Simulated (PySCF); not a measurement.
# Timings for C6H6ClF: OPBE and PBE0

C6H6ClF (SMILES FCC(CCl)=C1C=C1) has 14 atoms, and is taken here as neutral and with spin multiplicity 1. An NMR calculation at the PBE0/pcSseg-1 level (173 basis functions) took 27 s in PySCF, on 1 thread of an Arm Neoverse V1. Every run below took under a minute.

Neighbour distances: C–Cl 1.81 Å, C–F 1.39 Å, C–C 1.32 to 1.50 Å, C–H 1.06 to 1.10 Å. NMR calculations, computed with PySCF 2.14.0 (with in-house routines). Settings: density fitting. Hardware for each run: 1 thread of an Arm Neoverse V1.
- OPBE (6-31G, 88 functions): 11 s; mean C shielding 102.6 ppm, mean H shielding 27.02 ppm, HOMO–LUMO gap 3.50 eV
- PBE0 (pcSseg-1, 173 functions; also field gradients and fields on a grid): 27 s; mean C shielding 79.3 ppm, mean H shielding 25.59 ppm, HOMO–LUMO gap 5.43 eV

No cost ratio is given, since the runs differ in settings.

Times are wall-clock times, each measured once on a shared host, where other jobs can slow it. Results belong to these settings; their convergence is not shown here.
